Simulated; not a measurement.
Timings for K7Nb8GaO23: r²SCAN and HSE06

The system is a supercell of composition K7Nb8GaO23 with a charge of −1 per cell. A run at the HSE06 level (39 atoms, 1×1×1 shifted k mesh) needed 3.8 min, on 7 threads of an Arm Neoverse V2. Every run below took under five minutes.

Cell: 39 atoms, edges of 7.973 Å, angles of 90°, 13.00 Å³ per atom. Single points with forces, populations and analysis of states, computed with an electronic-structure code. Settings: a 1×1×1 shifted k mesh; spin-polarised; symmetry off. Hardware for each run: 7 threads of an Arm Neoverse V2.

Method  Basis        Gap (eV)  Largest force (eV/Å)  Net moment (μB)  Wall time
r²SCAN  PAW, 500 eV  0.36      0.313                 1.00             38 s
HSE06   PAW, 420 eV  0.90      0.382                 1.00             3.8 min

No ratio is drawn from the two times, since the runs differ in settings. At one k point in this cell, the results of HSE06 may be off.

The HSE06 run was launched with:
    dft run in.yaml --threads 7 --pin off --max-ram 13300MiB --runs-dir r --events-out ev --progress --plain

Each time is the wall time of a single run on a host shared with other jobs, which makes it rough. The times of the program are those of a development build of December 2026. With spin, its times can include a search for a lower state. Gaps lie between the cell's highest filled and lowest empty level on the k mesh. The 1×1×1 mesh is coarse, and a denser one would cost more. Some runs may not have reached the lowest state. The results hold for the settings shown, and need not be converged.
